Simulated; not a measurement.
# C10H12B2: results and run times by method

C10H12B2 has 24 atoms, and is taken here with a charge of +1 and with spin multiplicity 2. A run at the B2PLYP/def2-TZVP level (444 basis functions) needed 63 s, on 4 threads of an Arm Neoverse V1, building on an earlier run. Every run below took under five minutes.

Neighbour distances: C–C 1.36 to 1.48 Å, B–C 1.56 to 1.63 Å, C–H 1.09 to 1.11 Å. Single points, run with an electronic-structure code. Settings: def2-TZVP (444 functions); unrestricted; no search from other starts. Each run used 4 threads of an Arm Neoverse V1.

| Method | Energy (hartree) | Wall time | Notes |
| --- | --- | --- | --- |
| PBE-D4 | −437.22788 | 18 s | started from an earlier run |
| PBE0-D4 | −437.28156 | 48 s |  |
| B2PLYP | −437.38569 | 63 s | 12 frozen orbitals; started from an earlier run |

No ratio to PBE-D4 is drawn for PBE0-D4 or B2PLYP, because of different settings or a start from an earlier run. ⟨S²⟩ of the unrestricted determinant reaches 0.95, against 0.75 for a pure spin state.

The B2PLYP run was launched with `dft run in.yaml --threads 4 --pin off --events-out ev --progress --plain --max-ram 6963MiB`.

Each time is the wall time of a single run on a host shared with other jobs, which makes it rough. The program was a development build of December 2026, and later builds may differ in speed. Results belong to these settings; their convergence is not shown here.
